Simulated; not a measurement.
How long does CCSD(T) take for C2H8BGeN?

C2H8BGeN has 13 atoms, and is taken here as neutral and with spin multiplicity 1. A run at the CCSD(T)/def2-TZVPP level (284 basis functions) took 9.5 s, on one NVIDIA H100 GPU and 2 threads of an AMD EPYC 7R13 (Zen 3). Every run below took under a minute.

Neighbour distances include: Ge–C 1.98 Å, B–Ge 2.02 Å, C–N 1.49 Å, C–C 1.49 Å. Single points, computed with an electronic-structure code. Hardware for each run: one NVIDIA H100 GPU and 2 threads of an AMD EPYC 7R13 (Zen 3).

Method     Basis                       Energy (hartree)  Correlation energy (hartree)  HOMO–LUMO gap (eV)  Dipole (D)  Wall time  Notes
PBE-D4     def2-TZVPP (284 functions)  −2237.10586       –                             4.62                3.19        12 s       also forces
r²SCAN-D4  def2-TZVPP (284 functions)  −2237.52705       –                             5.29                3.24        11 s       also forces
B3LYP-D4   def2-TZVPP (284 functions)  −2237.70028       –                             5.96                3.11        13 s       also forces
PBE0-D4    def2-TZVPP (284 functions)  −2237.18244       –                             6.47                –           9.0 s
ωB97X-V    def2-TZVPP (284 functions)  −2237.39594       –                             10.54               –           12 s
B2PLYP     def2-TZVPP (284 functions)  −2237.10989       –                             –                   –           7.0 s      13 frozen orbitals
MP2        def2-QZVPP (557 functions)  −2236.15901       −1.23826                      –                   –           8.0 s      13 frozen orbitals
CCSD(T)    def2-TZVPP (284 functions)  −2235.87960       −1.00784                      –                   –           9.5 s      13 frozen orbitals

No ratio to PBE-D4/def2-TZVPP is drawn for the higher levels, because of different settings or a GPU on a shared host.

The CCSD(T)/def2-TZVPP run was launched with:
    dft run in.yaml --threads 2 --pin off --events-out ev --progress --plain --max-ram 32768MiB --backend cuda --devices 0, --max-vram 18GiB

Each time is the wall time of a single run on a shared host, where other jobs can slow it. Other jobs may have used the GPU too. The times of the program are those of a development build of December 2026. Unless noted, its times include a search for a lower state from other starts. The results hold for the settings shown, and need not be converged.
